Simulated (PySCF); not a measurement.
# How long does PBE0 take for C5H9Cl?

C5H9Cl (SMILES CC(C)=C(C)Cl) has 15 atoms, and is taken here as neutral and with spin multiplicity 1. A TDDFT calculation at the PBE0/def2-SVPD level (199 basis functions) took 25 s in PySCF, on 1 thread of an Arm Neoverse V2.

Neighbour distances: C–Cl 1.75 Å, C–C 1.33 to 1.50 Å, C–H 1.09 Å. TDDFT calculations with polarisability, computed with PySCF 2.14.0 (with in-house routines). Settings: density fitting. Each run used 1 thread of an Arm Neoverse V2.
- PBE0 (def2-SVPD, 199 functions; 6 singlets and 2 triplets): 25 s; lowest singlet excitation 6.17 eV, HOMO–LUMO gap 7.09 eV
- ωB97X-D (aug-cc-pVDZ, 223 functions; 1 singlet and 5 triplets): 32 s; lowest singlet excitation 5.99 eV, HOMO–LUMO gap 9.39 eV

No ratio is drawn from the two times, since the runs differ in settings.

Each time is the wall time of a single run on a host shared with other jobs, which makes it rough. The results hold for the settings shown, and need not be converged.
